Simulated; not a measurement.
# How long does r²SCAN take for Li2CrCl4?

The system is a crystal of composition Li2CrCl4. A run at the r²SCAN level (7 atoms, 4×4×8 k mesh) finished in 2.4 min, on 2 threads of an Arm Neoverse N1. Every run below took under five minutes.

Cell: 7 atoms, space group C2/m, edges of 6.308, 6.308 and 3.798 Å, angles of 93.2°, 93.2° and 107.2°, 20.53 Å³ per atom. Single points with forces, stress and populations, computed with an electronic-structure code. Settings: spin-polarised.

| Method | Basis | k mesh | Gap (eV) | Pressure (GPa) | Largest force (eV/Å) | Net moment (μB) | Wall time | Hardware | Notes |
| --- | --- | --- | --- | --- | --- | --- | --- | --- | --- |
| PBE | PAW, 420 eV | 4×4×6 | 0.51 | −0.3 | 0.127 | 4.00 | 34 s | 1 thread, Arm Neoverse V1 |  |
| r²SCAN | PAW, 500 eV | 4×4×8 | 1.07 | −0.9 | 0.102 | 4.00 | 2.4 min | 2 threads, Arm Neoverse N1 | also Bader charges and fields on a grid |

No cost ratio is given, since the runs differ in hardware and settings.

The r²SCAN run was launched with `dft run input.yaml --threads 2 --pin off --max-ram 4096MiB --backend cpu --events-out ev --progress --plain --runs-dir out`.

Times are wall-clock times, each measured once on a shared host, where other jobs can slow it. The program was a development build of December 2026, and later builds may differ in speed. With spin, its times can include a search for a lower state. Gaps are read on the k mesh, which can miss the band edges. The results hold for the settings shown, and need not be converged.
